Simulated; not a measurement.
# Timings for C5H7F3O: r²SCAN, CCSD(T) and more

C5H7F3O (SMILES C=C(O)C(C)C(F)(F)F) has 16 atoms, and is taken here as neutral and with spin multiplicity 1. A run at the CCSD(T)/def2-SVP level (161 basis functions) finished in 2.9 min, on 2 threads of an Arm Neoverse V1. Every run below took under five minutes.

Neighbour distances include: C–F 1.34 to 1.36 Å, C–O 1.36 Å, C–C 1.34 to 1.54 Å, O–H 0.97 Å. Single points, computed with an electronic-structure code. Each one ran with 2 threads of an Arm Neoverse V1.
- MP2 (def2-TZVPP, 377 functions; 9 frozen orbitals): 28 s; energy −568.63568 hartree, correlation energy −1.80734 hartree
- CCSD(T) (def2-SVP, 161 functions; 9 frozen orbitals): 2.9 min; energy −567.66079 hartree, correlation energy −1.51156 hartree

No cost ratio is given, since the runs differ in settings.

Another geometry was used too. Neighbour distances include: C–F 1.34 to 1.35 Å, C–O 1.36 Å, C–C 1.33 to 1.53 Å, O–H 0.96 Å. Single point, run with an electronic-structure code. Settings: def2-SVP (161 functions); no search from other starts. r²SCAN-D4 took 4.5 s on 2 threads of an Arm Neoverse V1. Result: energy −568.79147 hartree, HOMO–LUMO gap 5.67 eV.

The CCSD(T)/def2-SVP run was launched with `dft run input.yaml --threads 2 --pin off --max-ram 5220MiB --events-out events.jsonl --progress --plain --runs-dir runs`.

Each time is the wall time of a single run on a shared host, where other jobs can slow it. The times of the program are those of a development build of December 2026. Unless noted, its times include a search for a lower state from other starts. The results hold for the settings shown, and need not be converged.
